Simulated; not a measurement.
# Timings for C4H5: PBE, CCSD(T) and more

C4H5 has 9 atoms, and is taken here as neutral and with spin multiplicity 2. A run at the CCSD(T)/def2-TZVPP level (194 basis functions) finished in 1.8 min, on 4 threads of an Arm Neoverse V2. Every run below took under five minutes.

Neighbour distances: C–C 1.31 to 1.47 Å, C–H 1.08 to 1.09 Å. Single points, run with an electronic-structure code. Settings: unrestricted. Each run used 4 threads of an Arm Neoverse V2.

| Method | Basis | Energy (hartree) | Correlation energy (hartree) | Wall time | Notes |
| --- | --- | --- | --- | --- | --- |
| LDA | def2-TZVPP (194 functions) | −153.88014 | – | 0.85 s |  |
| PBE-D4 | def2-TZVPP (194 functions) | −155.14763 | – | 1.7 s |  |
| B97M-V | def2-TZVPP (194 functions) | −155.36102 | – | 7.0 s |  |
| r²SCAN-D4 | def2-TZVPP (194 functions) | −155.26245 | – | 4.3 s |  |
| HF | STO-3G (25 functions) | −152.38621 | – | 0.15 s |  |
| B3LYP-D4 | def2-TZVPP (194 functions) | −155.37425 | – | 2.3 s |  |
| PBE0-D4 | def2-TZVPP (194 functions) | −155.16459 | – | 2.4 s |  |
| ωB97M-V | def2-TZVPP (194 functions) | −155.27644 | – | 7.0 s |  |
| PBE-QIDH | def2-TZVPP (194 functions) | −155.12791 | – | 6.0 s | 4 frozen orbitals |
| MP2 | def2-QZVPP (378 functions) | −154.96275 | −0.62035 | 15 s | 4 frozen orbitals |
| RPA@PBE | def2-TZVPP (194 functions) | −155.31900 | −1.02937 | 3.4 s | 4 frozen orbitals |
| CCSD(T) | def2-TZVPP (194 functions) | −155.00430 | −0.66862 | 1.8 min | 4 frozen orbitals |

No ratio to PBE-D4/def2-TZVPP is drawn for the higher levels, because of different settings or searches for a lower state. ⟨S²⟩ of the unrestricted determinant reaches 1.52, against 0.75 for a pure spin state. The T1 diagnostic reaches 0.048, so coupled cluster is less dependable here than usual.

The CCSD(T)/def2-TZVPP run was launched with `dft run in.yaml --threads 4 --pin off --events-out ev --progress --plain --max-ram 9574MiB`.

Each time is the wall time of a single run on a shared host, where other jobs can slow it. The program was a development build of December 2026, and later builds may differ in speed. Unless noted, its times include a search for a lower state from other starts. Results belong to these settings; their convergence is not shown here.
